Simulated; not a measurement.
# How long does BCCD(T) take for AlBNH5O?

AlBNH5O has 9 atoms, and is taken here with a charge of +1 and with spin multiplicity 2. A run at the BCCD(T)/def2-SVP level (85 basis functions) finished in 3.2 min, on 2 threads of an Arm Neoverse V2. Every run below took under five minutes.

Neighbour distances include: Al–N 1.79 Å, B–O 1.36 Å, B–N 1.43 Å, Al–H 1.58 to 1.59 Å. Single points, run with an electronic-structure code. Settings: unrestricted. Hardware for each run: 2 threads of an Arm Neoverse V2.
- RPBE (cc-pVDZ, 85 functions): 10 s; energy −399.97415 hartree
- B3LYP-D4 (cc-pVTZ-DK, 194 functions; also forces): 19 s; energy −400.63070 hartree
- PBE0-DH (def2-TZVPP, 205 functions; 8 frozen orbitals; also forces): 40 s; energy −399.74189 hartree
- BCCD(T) (def2-SVP, 85 functions; no frozen orbitals): 3.2 min; energy −398.94283 hartree, correlation energy −0.53694 hartree

No ratio to RPBE/cc-pVDZ is drawn for B3LYP-D4/cc-pVTZ-DK, PBE0-DH/def2-TZVPP or BCCD(T)/def2-SVP, since the runs differ in settings.

The BCCD(T)/def2-SVP run was launched with `dft run in.yaml --threads 2 --pin off --events-out ev --progress --plain --max-ram 4352MiB`.

Times are wall-clock times, each measured once on a host shared with other jobs, which makes it rough. The program was a development build of December 2026, and later builds may differ in speed. Unless noted, its times include a search for a lower state from other starts. The results hold for the settings shown, and need not be converged.
